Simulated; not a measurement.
Timings for CH2Ag: r²SCAN, CCSD(T) and more

CH2Ag has 4 atoms, and is taken here as neutral and with spin multiplicity 2. A run at the CCSD(T)/def2-TZVPP level (115 basis functions) took 3.1 min, on 1 thread of an Intel Xeon at 2.5 GHz (Skylake/Cascade Lake). Every run below took under five minutes.

Neighbour distances: Ag–C 1.98 Å, Ag–H 1.63 Å, C–H 1.11 Å. Single points, run with an electronic-structure code. Settings: unrestricted; core potential. Each run used 1 thread of an Intel Xeon at 2.5 GHz (Skylake/Cascade Lake).

Method   Basis                       Energy (hartree)  Correlation energy (hartree)  Dipole (D)  Wall time  Notes
PBE0     def2-TZVPD (95 functions)   −186.05428        –                             1.22        11 s       also forces
CCSD(T)  def2-TZVPP (115 functions)  −185.81063        −0.85259                      –           3.1 min    1 frozen orbital

No ratio is drawn from the two times, since the runs differ in settings. ⟨S²⟩ of the unrestricted determinant reaches 1.25, against 0.75 for a pure spin state.

Another geometry was used too. Neighbour distances: Ag–C 1.90 Å, Ag–H 1.51 Å, C–H 1.11 Å. Single point, computed with an electronic-structure code. Settings: def2-SVP (55 functions); unrestricted; no search from other starts; core potential. r²SCAN-D4 took 4.5 s on 1 thread of an Intel Xeon at 2.5 GHz (Skylake/Cascade Lake). Result: energy −186.05764 hartree.

The CCSD(T)/def2-TZVPP run was launched with:
    dft run input.yaml --threads 1 --pin off --max-ram 2610MiB --events-out events.jsonl --progress --plain --runs-dir runs

Times are wall-clock times, each measured once on a host shared with other jobs, which makes it rough. The program was a development build of December 2026, and later builds may differ in speed. Unless noted, its times include a search for a lower state from other starts. Results belong to these settings; their convergence is not shown here.
